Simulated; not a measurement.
The cost of calculations on NaI

The system is a periodic cell of composition NaI. A run at the HSE06 level (64 atoms, 1×1×1 k mesh) needed 35 s, on one NVIDIA H100 GPU and 11 threads of an AMD EPYC 7R13 (Zen 3).

Cell: 64 atoms, space group Fm-3m, edges of 12.800 Å, angles of 90°, 32.77 Å³ per atom. Single points with forces, populations and analysis of states, run with an electronic-structure code. Settings: a 1×1×1 k mesh; no spin polarisation. Hardware for each run: one NVIDIA H100 GPU and 11 threads of an AMD EPYC 7R13 (Zen 3).

Method  Basis        Gap (eV)  Wall time
r²SCAN  PAW, 500 eV  4.53      5.3 s
HSE06   PAW, 420 eV  4.78      35 s

No cost ratio is given, since the runs differ in settings.

The HSE06 run was launched with:
    dft run in.yaml --threads 11 --pin off --max-ram 112100MiB --runs-dir r --events-out ev --progress --plain --backend cuda --devices 0, --max-vram 75GiB

Each time is the wall time of a single run on a host shared with other jobs, which makes it rough. Other jobs may have used the GPU too. The times of the program are those of a development build of December 2026. Gaps are read on the k mesh, which can miss the band edges. The results hold for the settings shown, and need not be converged.
